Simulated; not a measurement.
# Timings for Cd32HO31: PBEsol and HSE06

The system is a supercell of composition Cd32HO31 with a charge of −1 per cell. A run at the HSE06 level (64 atoms, 1×1×1 shifted k mesh) took 30 s, on one NVIDIA GB300 GPU and 8 threads of an Arm Neoverse V2. Every run below took under a minute.

Cell: 64 atoms, edges of 9.381 Å, angles of 90°, 12.90 Å³ per atom. Single point with forces, populations and analysis of states, run with an electronic-structure code. Settings: plane waves to 420 eV with PAW; a 1×1×1 shifted k mesh; no spin polarisation; symmetry off. HSE06 took 30 s on one NVIDIA GB300 GPU and 8 threads of an Arm Neoverse V2. Result: gap 1.80 eV, largest force 0.128 eV/Å.

At one k point in this cell, the results of HSE06 may be off.

Starting cell: 64 atoms, edges of 9.381 Å, angles of 90°, 12.90 Å³ per atom. Its atoms' positions may differ from those above. Relaxation of the atoms, run with an electronic-structure code. Further output: populations. Settings: plane waves to 420 eV with PAW; a 1×1×1 shifted k mesh; no spin polarisation; symmetry off. PBEsol took 5.4 s on one NVIDIA GB300 GPU and 8 threads of an Arm Neoverse V2. Result: gap 1.45 eV.

The HSE06 run was launched with `dft run in.yaml --threads 8 --pin off --max-ram 118750MiB --runs-dir r --events-out ev --progress --plain --backend cuda --devices 0,`.

Times are wall-clock times, each measured once on a shared host, where other jobs can slow it. Other jobs may have used the GPU too. The program was a development build of December 2026, and later builds may differ in speed. Gaps lie between the cell's highest filled and lowest empty level on the k mesh. Results belong to these settings; their convergence is not shown here.
